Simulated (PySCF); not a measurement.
# Timings for C6H12P: OLYP, PBE0 and more

C6H12P (SMILES C1C[PH+]2CCC1C2) has 19 atoms, and is taken here with a charge of +1 and with spin multiplicity 1. An NMR calculation at the PBE0/pcSseg-1 level (186 basis functions) needed 28 s in PySCF, on 1 thread of an Intel Xeon Platinum 8488C (Sapphire Rapids). Every run below took under a minute.

Neighbour distances: C–P 1.81 Å, C–C 1.54 to 1.55 Å, P–H 1.38 Å, C–H 1.09 Å. NMR calculations with field gradients, computed with PySCF 2.14.0 (with in-house routines). Settings: density fitting. Each one ran with 1 thread of an Intel Xeon Platinum 8488C (Sapphire Rapids).

| Method | Basis | Mean C shielding (ppm) | Mean H shielding (ppm) | HOMO–LUMO gap (eV) | Wall time | Notes |
| --- | --- | --- | --- | --- | --- | --- |
| OLYP | STO-3G (51 functions) | 199.7 | 30.31 | 9.78 | 8.6 s |  |
| PBE0 | pcSseg-1 (186 functions) | 158.7 | 28.91 | 9.12 | 28 s |  |
| WP04 | pcSseg-1 (186 functions) | 144.6 | 29.26 | 8.65 | 31 s | continuum solvent, chloroform |

No ratio to OLYP/STO-3G is drawn for PBE0/pcSseg-1 or WP04/pcSseg-1, since the runs differ in settings.

Times are wall-clock times, each measured once on a host shared with other jobs, which makes it rough. Results belong to these settings; their convergence is not shown here.
